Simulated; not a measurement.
# The cost of calculations on AlSi48C47H

The system is a supercell of composition AlSi48C47H with a charge of −1 per cell. A run at the HSE06 level (97 atoms, 1×1×1 shifted k mesh) needed 2.7 min, on 8 threads of an AMD EPYC 9R45 (Zen 5), building on an earlier run. Every run below took under five minutes.

Cell: 97 atoms, edges of 10.718, 10.718 and 10.129 Å, angles of 90°, 90° and 120°, 10.39 Å³ per atom. Single points with forces, computed with an electronic-structure code. Settings: spin-polarised; total moment held. Each one ran with 8 threads of an AMD EPYC 9R45 (Zen 5).

| Method | Basis | k mesh | Gap (eV) | Largest force (eV/Å) | Net moment (μB) | Wall time | Notes |
| --- | --- | --- | --- | --- | --- | --- | --- |
| PBE | PAW (an earlier set), 420 eV | 2×2×2 shifted | 0.30 | 0.067 | 1.00 | 38 s | started from an earlier run; also populations, field gradients and analysis of states |
| r²SCAN | PAW (an earlier set), 500 eV | 1×1×1 shifted | 0.68 | 0.250 | 1.00 | 20 s |  |
| HSE06 | PAW (an earlier set), 420 eV | 1×1×1 shifted | – | 0.193 | – | 2.7 min | started from an earlier run; also populations, field gradients and analysis of states |

No ratio to PBE is drawn for r²SCAN or HSE06, since the runs differ in settings. At one k point in this cell, the results of HSE06 may be off.

The HSE06 run was launched with `dft run input.yaml --threads 8 --pin off --max-ram 18841MiB --backend cpu --events-out ev --progress --plain --runs-dir out`.

Times are wall-clock times, each measured once on a shared host, where other jobs can slow it. The times of the program are those of a development build of December 2026. With spin, its times can include a search for a lower state. Gaps lie between the cell's highest filled and lowest empty level on the k mesh. The results hold for the settings shown, and need not be converged.
